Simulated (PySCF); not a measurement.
# What PBE and B3LYP cost for GdO4

GdO4 has 5 atoms, and is taken here with a charge of −1 and with spin multiplicity 1. A run at the B3LYP level (89 basis functions) needed 2.9 s in PySCF, on 2 threads of an Arm Neoverse V2, building on an earlier run.

Neighbour distances: Gd–O 2.15 Å, O–O 1.49 Å. Single points with forces, run with PySCF 2.14.0. Settings: Gd lcecp-1-SVP with ECP53, O def2-SVP (89 functions); density fitting; 7 f electrons in the core, outside the multiplicity; started from an earlier run. Each one ran with 2 threads of an Arm Neoverse V2.
- PBE: 3.4 s; energy −336.26913 hartree, HOMO–LUMO gap 0.98 eV
- r²SCAN: 4.4 s; energy −336.41064 hartree, HOMO–LUMO gap 1.57 eV
- B3LYP: 2.9 s; energy −336.54769 hartree, HOMO–LUMO gap 2.54 eV
- TPSSh: 4.1 s; energy −336.53656 hartree, HOMO–LUMO gap 2.07 eV

No ratio to PBE is drawn for r²SCAN, B3LYP or TPSSh, because of a start from an earlier run. The highest filled level lies above zero in at least one run, where the extra charge is then held only by the finite basis.

The B3LYP run was launched with `OMP_NUM_THREADS=2 python run.py`.

Times are wall-clock times, each measured once on a shared host, where other jobs can slow it. Results belong to these settings; their convergence is not shown here.
